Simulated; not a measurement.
# Timings for OsTe2: PBE, r²SCAN and more

The system is a crystal of composition OsTe2. A run at the r²SCAN+U level (3 atoms, 5×5×4 k mesh) needed 6.2 min, on 2 threads of an Arm Neoverse V2.

Cell: 3 atoms, space group C2/m, edges of 4.136, 4.136 and 4.972 Å, angles of 90°, 90° and 63°, 25.26 Å³ per atom. Single points with forces and stress, run with an electronic-structure code. Settings: a 5×5×4 k mesh; spin-polarised. Each one ran with 2 threads of an Arm Neoverse V2.

| Method | Basis | Gap (eV) | Pressure (GPa) | Largest force (eV/Å) | Net moment (μB) | Wall time | Notes |
| --- | --- | --- | --- | --- | --- | --- | --- |
| LDA | PAW, 420 eV | none | −10.3 | 1.953 | 1.00 | 6.0 s | total moment held; also fields on a grid |
| PBE+U | PAW, 420 eV | none | −2.3 | 1.640 | 1.09 | 71 s | U = 3 eV on Os; also populations |
| r²SCAN+U | PAW, 500 eV | none | 2.7 | 0.615 | 0.00 | 6.2 min | U = 8 eV on Os; total moment held |

No ratio to PBE+U is drawn for r²SCAN+U, since the runs differ in settings. The forces show that the atoms are well away from equilibrium.

The r²SCAN+U run was launched with `dft run input.yaml --threads 2 --pin off --max-ram 5632MiB --backend cpu --events-out ev --progress --plain --runs-dir out`.

Each time is the wall time of a single run on a shared host, where other jobs can slow it. The times of the program are those of a development build of December 2026. With spin, its times can include a search for a lower state. Some runs may not have reached the lowest state. Results belong to these settings; their convergence is not shown here.
